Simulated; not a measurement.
CHOSi at 4 levels of theory: results, times and hardware

CHOSi (SMILES C1=[Si-]O1) has 4 atoms, and is taken here with a charge of −1 and with spin multiplicity 1. A geometry optimisation at the PBE0-D4/def2-TZVPD level (129 basis functions) needed 63 s, on 2 threads of an Arm Neoverse V1.

Neighbour distances at the start: Si–O 1.66 Å, Si–C 1.84 Å, C–O 1.59 Å, C–H 1.16 Å. Geometry optimisations, computed with an electronic-structure code.

Method   Basis                       Energy (hartree)  Wall time  Hardware                                       Notes
PBE-D4   def2-SVP (51 functions)     −402.87389        6.1 s      1 thread, Intel Xeon 6975P-C (Granite Rapids)  no search from other starts
B3LYP    def2-SVP (51 functions)     −403.23729        3.4 min    1 thread, Arm Neoverse N1                      unrestricted
PBE0-D4  def2-TZVPD (129 functions)  −403.21309        63 s       2 threads, Arm Neoverse V1

No ratio to PBE-D4/def2-SVP is drawn for B3LYP/def2-SVP or PBE0-D4/def2-TZVPD, since the runs differ in hardware and settings.

Another geometry was used too. Neighbour distances: Si–O 1.66 Å, Si–C 1.84 Å, C–O 1.58 Å, C–H 1.16 Å. Single point, computed with an electronic-structure code. Settings: def2-SVPD (75 functions); no search from other starts. r²SCAN-D4 took 1.3 s on 1 thread of an Intel Xeon Platinum 8259CL (Cascade Lake). Result: energy −403.07364 hartree, HOMO–LUMO gap 1.48 eV.

The highest filled level lies above zero in at least one run, where the extra charge is then held only by the finite basis.

The PBE0-D4/def2-TZVPD run was launched with:
    dft run in.yaml --threads 2 --pin off --events-out ev --progress --plain --max-ram 4352MiB

Times are wall-clock times, each measured once on a host shared with other jobs, which makes it rough. The program was a development build of December 2026, and later builds may differ in speed. Unless noted, its times include a search for a lower state from other starts. Results belong to these settings; their convergence is not shown here.
